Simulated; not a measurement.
# AlH4SeO: results and run times by method

AlH4SeO has 7 atoms, and is taken here with a charge of +1 and with spin multiplicity 1. A run at the CCSD(T)/def2-TZVPP level (177 basis functions) needed 67 s, on 2 threads of an Arm Neoverse V1. Every run below took under five minutes.

Neighbour distances include: Se–O 1.88 Å, Al–O 1.85 Å, Se–H 1.47 Å, Al–H 1.56 Å. Single points, run with an electronic-structure code. Settings: def2-TZVPP (177 functions). Each one ran with 2 threads of an Arm Neoverse V1.

| Method | Energy (hartree) | Correlation energy (hartree) | HOMO–LUMO gap (eV) | Wall time | Notes |
| --- | --- | --- | --- | --- | --- |
| PBE-D4 | −2720.79607 | – | – | 2.5 s |  |
| r²SCAN-D4 | −2721.29631 | – | – | 6.5 s |  |
| B3LYP-D4 | −2721.44818 | – | – | 3.9 s |  |
| PBE0-D4 | −2720.89519 | – | 4.86 | 3.7 s |  |
| ωB97M-V | −2721.19622 | – | – | 11 s |  |
| CCSD(T) | −2719.37981 | −0.63163 | – | 67 s | 15 frozen orbitals |

With matching settings and hardware, r²SCAN-D4 took about 2.7 times as long as PBE-D4, ωB97M-V about 4.5 times and CCSD(T) about 27 times.

The CCSD(T) run was launched with `dft run in.yaml --threads 2 --pin off --events-out ev --progress --plain --max-ram 4352MiB`.

Each time is the wall time of a single run on a host shared with other jobs, which makes it rough. The program was a development build of December 2026, and later builds may differ in speed. Unless noted, its times include a search for a lower state from other starts. Results belong to these settings; their convergence is not shown here.
